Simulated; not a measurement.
# What MP2 and CCSD(T) cost for C2H8NaOSi

C2H8NaOSi has 13 atoms, and is taken here with a charge of +1 and with spin multiplicity 1. A run at the CCSD(T)/def2-SVP level (115 basis functions) finished in 17 s, on 2 threads of an Arm Neoverse V1.

Neighbour distances include: Si–O 1.75 Å, Si–C 1.88 Å, Na–O 2.20 Å, Na–C 2.97 Å. Single points, computed with an electronic-structure code. Each run used 2 threads of an Arm Neoverse V1.

| Method | Basis | Energy (hartree) | Correlation energy (hartree) | Wall time | Notes |
| --- | --- | --- | --- | --- | --- |
| MP2 | def2-TZVPP (279 functions) | −606.91328 | −0.88904 | 9.0 s | 9 frozen orbitals |
| CCSD(T) | def2-SVP (115 functions) | −606.33633 | −0.65287 | 17 s | 9 frozen orbitals |

No ratio is drawn from the two times, since the runs differ in settings.

The CCSD(T)/def2-SVP run was launched with `dft run input.yaml --threads 2 --pin off --max-ram 4350MiB --events-out events.jsonl --progress --plain --runs-dir runs`.

Times are wall-clock times, each measured once on a host shared with other jobs, which makes it rough. The times of the program are those of a development build of December 2026. Unless noted, its times include a search for a lower state from other starts. Results belong to these settings; their convergence is not shown here.
